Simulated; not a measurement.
# GaSb at 2 levels of theory: results, times and hardware

The system is a periodic cell of composition GaSb. A run at the HSE06 level (128 atoms, 1×1×1 k mesh) finished in 8.0 min, on one NVIDIA GB300 GPU and 8 threads of an Arm Neoverse V2. Every run below took under ten minutes.

Cell: 128 atoms, space group F-43m, edges of 17.282 Å, angles of 60°, 28.51 Å³ per atom. Single points with forces, populations and analysis of states, computed with an electronic-structure code. Settings: a 1×1×1 k mesh; no spin polarisation. Each one ran with one NVIDIA GB300 GPU and 8 threads of an Arm Neoverse V2.
- r²SCAN (plane waves to 500 eV with PAW): 24 s; gap 0.49 eV
- HSE06 (plane waves to 420 eV with PAW): 8.0 min; gap 0.91 eV

No cost ratio is given, since the runs differ in settings.

The HSE06 run was launched with `dft run in.yaml --threads 8 --pin off --max-ram 118750MiB --runs-dir r --events-out ev --progress --plain --backend cuda --devices 0,`.

Each time is the wall time of a single run on a shared host, where other jobs can slow it. Other jobs may have used the GPU too. The program was a development build of December 2026, and later builds may differ in speed. Gaps are read on the k mesh, which can miss the band edges. Results belong to these settings; their convergence is not shown here.
